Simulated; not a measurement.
# C4H6FN at 2 levels of theory: results, times and hardware

C4H6FN (SMILES CC(F)CC#N) has 12 atoms, and is taken here as neutral and with spin multiplicity 3, which need not be its ground state. A run at the PBE0/def2-SVPD level (171 basis functions) finished in 19 s, on 2 threads of an Intel Xeon Platinum 8375C (Ice Lake). Every run below took under a minute.

Neighbour distances: C–F 1.39 Å, C–N 1.16 Å, C–C 1.45 to 1.54 Å, C–H 1.10 to 1.11 Å. Single point, run with an electronic-structure code. Settings: def2-SVPD (171 functions); unrestricted. PBE0 took 19 s on 2 threads of an Intel Xeon Platinum 8375C (Ice Lake). Result: energy −309.82152 hartree.

Another geometry was used too. Neighbour distances: C–F 1.38 Å, C–N 1.14 Å, C–C 1.44 to 1.53 Å, C–H 1.09 to 1.10 Å. Single point, run with an electronic-structure code. Settings: def2-SVP (114 functions); unrestricted; no search from other starts. r²SCAN-D4 took 4.8 s on 2 threads of an Intel Xeon Platinum 8375C (Ice Lake). Result: energy −309.96502 hartree.

The PBE0/def2-SVPD run was launched with `dft run input.yaml --threads 2 --pin off --max-ram 4350MiB --events-out events.jsonl --progress --plain --runs-dir runs`.

Each time is the wall time of a single run on a host shared with other jobs, which makes it rough. The program was a development build of December 2026, and later builds may differ in speed. Unless noted, its times include a search for a lower state from other starts. The results hold for the settings shown, and need not be converged.
